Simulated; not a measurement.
# The cost of calculations on Sn5Si2

Sn5Si2 has 7 atoms, and is taken here as neutral and with spin multiplicity 1. A run at the CCSD(T)/def2-SVP level (166 basis functions) needed 2.0 min, on 4 threads of an Arm Neoverse V2, building on an earlier run. Every run below took under five minutes.

Neighbour distances: Sn–Sn 2.89 to 3.37 Å, Sn–Si 2.59 to 2.97 Å, Si–Si 2.50 Å. Single points, computed with an electronic-structure code. Settings: no search from other starts; core potential; started from an earlier run. Each one ran with 4 threads of an Arm Neoverse V2.

| Method | Basis | Energy (hartree) | Correlation energy (hartree) | HOMO–LUMO gap (eV) | Dipole (D) | Wall time | Notes |
| --- | --- | --- | --- | --- | --- | --- | --- |
| PBE-D4 | def2-TZVP (324 functions) | −1650.47517 | – | 1.61 | 0.70 | 8.5 s | also forces |
| revPBE-D4 | def2-TZVP (324 functions) | −1650.89196 | – | 1.62 | – | 7.0 s |  |
| r²SCAN-D4 | def2-TZVP (324 functions) | −1651.08245 | – | 1.80 | – | 18 s |  |
| CAM-B3LYP-D4 | def2-TZVP (324 functions) | −1650.59529 | – | 4.49 | – | 26 s |  |
| PBE0-D4 | def2-TZVP (324 functions) | −1650.53935 | – | 2.83 | – | 23 s |  |
| CCSD(T) | def2-SVP (166 functions) | −1645.30249 | −0.78513 | – | – | 2.0 min | 30 frozen orbitals |

No ratio to PBE-D4/def2-TZVP is drawn for the higher levels, since the runs differ in settings.

The CCSD(T)/def2-SVP run was launched with `dft run in.yaml --threads 4 --pin off --events-out ev --progress --plain --max-ram 4787MiB`.

Times are wall-clock times, each measured once on a shared host, where other jobs can slow it. The program was a development build of December 2026, and later builds may differ in speed. The results hold for the settings shown, and need not be converged.
